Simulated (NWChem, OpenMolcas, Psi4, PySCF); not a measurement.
# How long does CCSD(T) take for C2H4F2?

C2H4F2 (SMILES CC(F)F) has 8 atoms, and is taken here as neutral and with spin multiplicity 1. A run at the CCSD(T)/6-311+G** level (112 basis functions) finished in 2.6 min in PySCF, on 1 thread of an Arm Neoverse V1.

Neighbour distances: C–F 1.36 Å, C–C 1.50 Å, C–H 1.09 to 1.10 Å. Single points, run with Psi4 1.11. Settings: 6-311+G** (112 functions).

| Method | Energy (hartree) | Correlation energy (hartree) | HOMO–LUMO gap (eV) | Dipole (D) | Hardware | Notes |
| --- | --- | --- | --- | --- | --- | --- |
| PBE | −278.10109 | – | 7.81 | 2.28 | 1 thread, Intel Xeon Platinum 8488C (Sapphire Rapids) | also forces |
| TPSS | −278.42470 | – | 8.10 | 2.32 | 1 thread, Intel Xeon Platinum 8488C (Sapphire Rapids) |  |
| r²SCAN | −278.26661 | – | 9.03 | 2.35 | 1 thread, Intel Xeon Platinum 8488C (Sapphire Rapids) | also forces |
| HF | −277.02959 | – | 16.00 | 2.66 | 1 thread, AMD EPYC 9R45 (Zen 5) | also forces |
| B3LYP | −278.40256 | – | 9.65 | 2.42 | 1 thread, Intel Xeon Platinum 8488C (Sapphire Rapids) |  |
| M06-2X | −278.29149 | – | 11.85 | 2.48 | 1 thread, Intel Xeon Platinum 8488C (Sapphire Rapids) |  |
| PBE0 | −278.11084 | – | 10.17 | 2.40 | 1 thread, Intel Xeon Platinum 8488C (Sapphire Rapids) |  |
| DSD-PBEP86 | −277.92621 | – | – | – | 1 thread, Intel Xeon Platinum 8488C (Sapphire Rapids) | 4 frozen orbitals; density fitting for correlation |
| MP2 | −277.74033 | −0.71074 | – | – | 1 thread, AMD EPYC 9R45 (Zen 5) | 4 frozen orbitals |
| MP3 | −277.75416 | −0.72457 | – | – | 1 thread, Intel Xeon Platinum 8488C (Sapphire Rapids) | 4 frozen orbitals |
| CCSD | −277.76547 | −0.73588 | – | – | 1 thread, Intel Xeon Platinum 8488C (Sapphire Rapids) | 4 frozen orbitals |

No ratio to PBE is drawn for the higher levels, since the runs differ in hardware or settings. MP2 gives 97 % of the correlation energy of CCSD.

The geometry is the same as above. Single points, run with PySCF 2.14.0. Settings: 6-311+G** (112 functions).

| Method | Energy (hartree) | Correlation energy (hartree) | HOMO–LUMO gap (eV) | Dipole (D) | Wall time | Hardware | Notes |
| --- | --- | --- | --- | --- | --- | --- | --- |
| PBE | −278.10109 | – | 7.81 | 2.28 | 38 s | 1 thread, Arm Neoverse V1 |  |
| r²SCAN | −278.26662 | – | 9.03 | 2.35 | 81 s | 1 thread, Arm Neoverse V1 |  |
| PBE0 | −278.11084 | – | 10.17 | 2.40 | 34 s | 1 thread, Arm Neoverse V1 |  |
| B2PLYP | −278.17659 | – | – | – | 26 s | 1 thread, Arm Neoverse V1 | 4 frozen orbitals |
| MP2 | −277.74033 | −0.71074 | – | – | 35 s | 1 thread, Intel Xeon at 2.7 GHz | 4 frozen orbitals; also forces |
| CCSD(T) | −277.78601 | −0.75643 | – | – | 2.6 min | 1 thread, Arm Neoverse V1 | 4 frozen orbitals |

With matching settings and hardware, PBE0 took about 0.90 times as long as PBE, B2PLYP about 0.70 times and CCSD(T) about 4.1 times. A ratio under one can come from fewer iterations or a quieter host. No ratio to PBE is drawn for MP2, since the runs differ in hardware and settings. MP2 gives 94 % of the correlation energy of CCSD(T).

The geometry is the same as above. Single points, run with NWChem 7.3.0. Settings: 6-311+G** (112 functions).

| Method | Energy (hartree) | Correlation energy (hartree) | HOMO–LUMO gap (eV) | Dipole (D) | Hardware | Notes |
| --- | --- | --- | --- | --- | --- | --- |
| PBE | −278.10109 | – | 7.81 | 2.28 | 1 thread, Intel Xeon Platinum 8375C (Ice Lake) | also forces |
| r²SCAN | −278.26665 | – | 9.03 | 2.35 | 1 thread, Intel Xeon Platinum 8375C (Ice Lake) | also forces |
| HF | −277.02959 | – | – | 2.66 | 1 thread, Intel Xeon 6975P-C (Granite Rapids) | also forces |
| B3LYP | −278.40256 | – | 9.66 | 2.42 | 1 thread, Intel Xeon Platinum 8375C (Ice Lake) | also forces |
| B2PLYP | −278.17659 | – | – | – | 1 thread, Intel Xeon Platinum 8488C (Sapphire Rapids) | 4 frozen orbitals |
| MP2 | −277.74033 | −0.71074 | – | – | 1 thread, AMD EPYC 9B14 (Zen 4) | 4 frozen orbitals; also forces |
| CCSD(T) | −277.78601 | −0.75643 | – | – | 1 thread, Intel Xeon Platinum 8375C (Ice Lake) | 4 frozen orbitals |

MP2 gives 94 % of the correlation energy of CCSD(T).

The geometry is the same as above. Single points, computed with OpenMolcas 26.06. Each one ran with 1 thread of an Arm Neoverse V1.

| Method | Basis | Energy (hartree) | Correlation energy (hartree) | HOMO–LUMO gap (eV) | Dipole (D) | Notes |
| --- | --- | --- | --- | --- | --- | --- |
| PBE | 6-311+G** (112 functions) | −278.10109 | – | 7.81 | 2.28 | also forces |
| r²SCAN | 6-311+G** (112 functions) | −278.26661 | – | 9.03 | 2.35 | also forces |
| HF | 6-311+G** (112 functions) | −277.02959 | – | 16.00 | 2.66 | also forces |
| B3LYP | 6-311+G** (112 functions) | −278.40256 | – | 9.65 | 2.42 | also forces |
| B2PLYP | 6-311+G** (112 functions) | −278.17659 | – | – | – | 4 frozen orbitals |
| MP2 | 6-311+G** (112 functions) | −277.74033 | −0.71074 | – | – | 4 frozen orbitals |
| CCSD(T) | pcseg-1 (76 functions) | −277.55652 | −0.68828 | – | – | 4 frozen orbitals |

The CCSD(T)/6-311+G** (PySCF) run was launched with `OMP_NUM_THREADS=1 python run.py`.

Each time is the wall time of a single run on a shared host, where other jobs can slow it. The results hold for the settings shown, and need not be converged.
